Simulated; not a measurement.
# C4H9AuN2 at 8 levels of theory: results, times and hardware

C4H9AuN2 has 16 atoms, and is taken here with a charge of +1 and with spin multiplicity 2. A run at the CCSD(T)/def2-TZVPP level (368 basis functions) took 7.1 min, on one NVIDIA H100 GPU and 2 threads of an AMD EPYC 7R13 (Zen 3). Every run below took under ten minutes.

Neighbour distances: Au–N 1.96 to 1.97 Å, C–N 1.15 to 1.44 Å, C–C 1.44 Å, C–H 1.09 to 1.11 Å. Single points, computed with an electronic-structure code. Settings: unrestricted; core potential. Each run used one NVIDIA H100 GPU and 2 threads of an AMD EPYC 7R13 (Zen 3).

| Method | Basis | Energy (hartree) | Correlation energy (hartree) | Wall time | Notes |
| --- | --- | --- | --- | --- | --- |
| PBE-D4 | def2-TZVPP (368 functions) | −402.65469 | – | 7.5 s |  |
| r²SCAN-D4 | def2-TZVPP (368 functions) | −402.85356 | – | 6.5 s |  |
| B3LYP-D4 | def2-TZVPP (368 functions) | −403.02066 | – | 9.0 s |  |
| PBE0-D4 | def2-TZVPP (368 functions) | −402.62664 | – | 9.0 s |  |
| ωB97M-V | def2-TZVPP (368 functions) | −402.72973 | – | 13 s |  |
| B2PLYP | def2-TZVPP (368 functions) | −402.57584 | – | 12 s | 6 frozen orbitals |
| MP2 | def2-QZVPP (700 functions) | −402.12743 | −1.81322 | 21 s | 6 frozen orbitals |
| CCSD(T) | def2-TZVPP (368 functions) | −402.04188 | −1.74021 | 7.1 min | 6 frozen orbitals |

No ratio to PBE-D4/def2-TZVPP is drawn for the higher levels, because of different settings or searches for a lower state.

The CCSD(T)/def2-TZVPP run was launched with `dft run in.yaml --threads 2 --pin off --events-out ev --progress --plain --max-ram 32768MiB --backend cuda --devices 0, --max-vram 18GiB`.

Times are wall-clock times, each measured once on a host shared with other jobs, which makes it rough. Other jobs may have used the GPU too. The times of the program are those of a development build of December 2026. Unless noted, its times include a search for a lower state from other starts. The results hold for the settings shown, and need not be converged.
